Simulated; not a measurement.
# How long does r²SCAN take for MgZn2O3?

The system is a crystal of composition MgZn2O3. A run at the r²SCAN level (12 atoms, 12×12×2 k mesh) took 80 s, on 1 thread of an Intel Xeon Platinum 8259CL (Cascade Lake).

Cell: 12 atoms, space group P6_3mc, edges of 3.291, 3.291 and 15.709 Å, angles of 90°, 90° and 120°, 12.28 Å³ per atom. Single points with forces and stress, computed with an electronic-structure code. Settings: no spin polarisation. Each one ran with 1 thread of an Intel Xeon Platinum 8259CL (Cascade Lake).

| Method | Basis | k mesh | Gap (eV) | Pressure (GPa) | Largest force (eV/Å) | Wall time |
| --- | --- | --- | --- | --- | --- | --- |
| PBE | PAW, 420 eV | 6×6×1 | 1.34 | 0.0 | 0.005 | 6.9 s |
| r²SCAN | PAW, 500 eV | 12×12×2 | 1.80 | −5.1 | 0.096 | 80 s |

No cost ratio is given, since the runs differ in settings.

The r²SCAN run was launched with `dft run input.yaml --threads 1 --pin off --max-ram 2560MiB --backend cpu --events-out ev --progress --plain --runs-dir out`.

Times are wall-clock times, each measured once on a host shared with other jobs, which makes it rough. The times of the program are those of a development build of December 2026. Gaps are read on the k mesh, which can miss the band edges. The results hold for the settings shown, and need not be converged.
